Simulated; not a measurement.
# C42H34Si2: results and run times by method

C42H34Si2 has 78 atoms, and is taken here with a charge of +1 and with spin multiplicity 2. A run at the B2PLYP/def2-mTZVP level (944 basis functions) finished in 2.6 min, on one NVIDIA H100 GPU and 5 threads of an AMD EPYC 7R13 (Zen 3). Every run below took under five minutes.

Neighbour distances: Si–C 1.85 to 1.89 Å, C–C 1.23 to 1.42 Å, C–H 1.10 to 1.11 Å. Single points, run with an electronic-structure code. Settings: unrestricted; no search from other starts; density fitting. Hardware for each run: one NVIDIA H100 GPU and 5 threads of an AMD EPYC 7R13 (Zen 3).
- PBE-D4 (def2-TZVP, 1580 functions; started from an earlier run): 31 s; energy −2197.77720 hartree
- PBE0-D4 (def2-TZVP, 1580 functions): 73 s; energy −2197.92777 hartree
- B2PLYP (def2-mTZVP, 944 functions; 52 frozen orbitals; also forces): 2.6 min; energy −2197.91711 hartree

No ratio to PBE-D4/def2-TZVP is drawn for PBE0-D4/def2-TZVP or B2PLYP/def2-mTZVP, since the runs differ in settings. ⟨S²⟩ of the unrestricted determinant reaches 0.90, against 0.75 for a pure spin state.

The B2PLYP/def2-mTZVP run was launched with `dft run in.yaml --threads 5 --pin off --events-out ev --progress --plain --max-ram 66560MiB --backend cuda --devices 0, --max-vram 37GiB`.

Each time is the wall time of a single run on a host shared with other jobs, which makes it rough. Other jobs may have used the GPU too. The program was a development build of December 2026, and later builds may differ in speed. The results hold for the settings shown, and need not be converged.
